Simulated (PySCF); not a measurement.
# C7H5NO at 2 levels of theory: results, times and hardware

C7H5NO (SMILES c1cc2ccoc2cn1) has 14 atoms, and is taken here as neutral and with spin multiplicity 1. An NMR calculation at the PBE0/pcSseg-1 level (178 basis functions) took 21 s in PySCF, on 1 thread of an Intel Xeon Platinum 8488C (Sapphire Rapids). Every run below took under a minute.

Neighbour distances: C–O 1.35 Å, C–N 1.33 to 1.34 Å, C–C 1.36 to 1.44 Å, C–H 1.09 to 1.10 Å. NMR calculations, run with PySCF 2.14.0 (with in-house routines). Settings: pcSseg-1 (178 functions); density fitting. Each one ran with 1 thread of an Intel Xeon Platinum 8488C (Sapphire Rapids).
- PBE: 30 s; mean C shielding 45.2 ppm, mean H shielding 23.33 ppm, HOMO–LUMO gap 3.83 eV
- PBE0 (also field gradients): 21 s; mean C shielding 46.9 ppm, mean H shielding 23.28 ppm, HOMO–LUMO gap 5.97 eV

No cost ratio is given, since the runs differ in settings.

Each time is the wall time of a single run on a shared host, where other jobs can slow it. Results belong to these settings; their convergence is not shown here.
